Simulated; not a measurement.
# AgH2S at 10 levels of theory: results, times and hardware

AgH2S has 4 atoms, and is taken here with a charge of +1 and with spin multiplicity 1. A run at the CCSD(T)/def2-TZVPPD level (141 basis functions) took 9.0 s, on 2 threads of an Arm Neoverse V1. Every run below took under ten seconds.

Neighbour distances: Ag–S 2.44 Å, S–H 1.35 Å. Single points, run with an electronic-structure code. Settings: core potential. Hardware for each run: 2 threads of an Arm Neoverse V1.

| Method | Basis | Energy (hartree) | Correlation energy (hartree) | HOMO–LUMO gap (eV) | Wall time | Notes |
| --- | --- | --- | --- | --- | --- | --- |
| PBE-D4 | def2-TZVPPD (141 functions) | −545.98990 | – | – | 1.4 s |  |
| revPBE-D4 | def2-TZVPPD (141 functions) | −546.14645 | – | – | 1.4 s |  |
| B97M-V | def2-TZVPPD (141 functions) | −546.03933 | – | – | 6.5 s |  |
| r²SCAN-D4 | def2-TZVPPD (141 functions) | −546.17050 | – | – | 3.0 s |  |
| B3LYP-D4 | def2-TZVPPD (141 functions) | −546.22850 | – | – | 1.9 s |  |
| HSE06-D4 | def2-TZVPPD (141 functions) | −546.00175 | – | – | 1.8 s |  |
| PBE0-D4 | def2-TZVPPD (141 functions) | −546.01016 | – | 5.92 | 1.7 s |  |
| B2PLYP | def2-TZVPPD (141 functions) | −545.93988 | – | – | 3.0 s | 5 frozen orbitals |
| MP2 | def2-QZVPPD (233 functions) | −545.56270 | −0.92754 | – | 4.8 s | 5 frozen orbitals |
| CCSD(T) | def2-TZVPPD (141 functions) | −545.47412 | −0.85158 | – | 9.0 s | 5 frozen orbitals |

At the same numerical settings on the same kind of machine, PBE0-D4/def2-TZVPPD took about 1.3 times as long as PBE-D4/def2-TZVPPD, B2PLYP/def2-TZVPPD about 2.2 times and CCSD(T)/def2-TZVPPD about 6.7 times. No ratio to PBE-D4/def2-TZVPPD is drawn for MP2/def2-QZVPPD, since the runs differ in settings.

The CCSD(T)/def2-TZVPPD run was launched with `dft run in.yaml --threads 2 --pin off --events-out ev --progress --plain --max-ram 5222MiB`.

Each time is the wall time of a single run on a host shared with other jobs, which makes it rough. The times of the program are those of a development build of December 2026. Unless noted, its times include a search for a lower state from other starts. Results belong to these settings; their convergence is not shown here.
